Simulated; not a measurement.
What PBE and PBE0 cost for C4H13NO2

C4H13NO2 (SMILES CCN(O)CC.O) has 20 atoms, and is taken here as neutral and with spin multiplicity 1. A geometry optimisation at the PBE0-D4/def2-TZVP level (295 basis functions) took 2.3 min, on 4 threads of an Arm Neoverse V1. Every run below took under five minutes.

Neighbour distances at the start include: N–O 1.44 Å, C–N 1.47 Å, C–C 1.52 Å, O–H 0.97 to 1.00 Å. No bond of normal length joins C4H11NO and H2O, which come within 1.78 Å. Geometry optimisations, computed with an electronic-structure code.

Method   Basis                      Energy (hartree)  Dipole (D)  Wall time  Hardware
PBE-D4   def2-SVP (163 functions)   −364.69514        2.23        16 s       4 threads, Arm Neoverse V2
HF       6-31G* (131 functions)     −363.14165        2.47        25 s       4 threads, Arm Neoverse V2
PBE0-D4  def2-TZVP (295 functions)  −365.14319        2.32        2.3 min    4 threads, Arm Neoverse V1

No ratio to PBE-D4/def2-SVP is drawn for PBE0-D4/def2-TZVP, since the runs differ in hardware and settings.

The PBE0-D4/def2-TZVP run was launched with:
    dft run input.yaml --threads 4 --pin off --max-ram 10240MiB --backend cpu --events-out ev --progress --plain --runs-dir out

Each time is the wall time of a single run on a host shared with other jobs, which makes it rough. The times of the program are those of a development build of December 2026. Unless noted, its times include a search for a lower state from other starts. The results hold for the settings shown, and need not be converged.
